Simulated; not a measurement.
# Timings for C2HNaS: PBE0 and CCSD(T)

C2HNaS has 5 atoms, and is taken here as neutral and with spin multiplicity 1. A run at the CCSD(T)/def2-TZVPP level (150 basis functions) finished in 45 s, on 1 thread of an Arm Neoverse V1. Every run below took under a minute.

Neighbour distances include: Na–S 2.66 Å, C–S 1.66 Å, Na–C 2.36 to 2.65 Å, C–C 1.25 Å. Single points, computed with an electronic-structure code. Each one ran with 1 thread of an Arm Neoverse V1.
- PBE0 (def2-TZVPD, 164 functions; also forces): 7.2 s; energy −636.98075 hartree, HOMO–LUMO gap 3.74 eV, dipole 7.73 D
- CCSD(T) (def2-TZVPP, 150 functions; 8 frozen orbitals): 45 s; energy −636.42226 hartree, correlation energy −0.70547 hartree

No ratio is drawn from the two times, since the runs differ in settings.

The CCSD(T)/def2-TZVPP run was launched with `dft run input.yaml --threads 1 --pin off --max-ram 2610MiB --events-out events.jsonl --progress --plain --runs-dir runs`.

Times are wall-clock times, each measured once on a host shared with other jobs, which makes it rough. The program was a development build of December 2026, and later builds may differ in speed. Unless noted, its times include a search for a lower state from other starts. The results hold for the settings shown, and need not be converged.
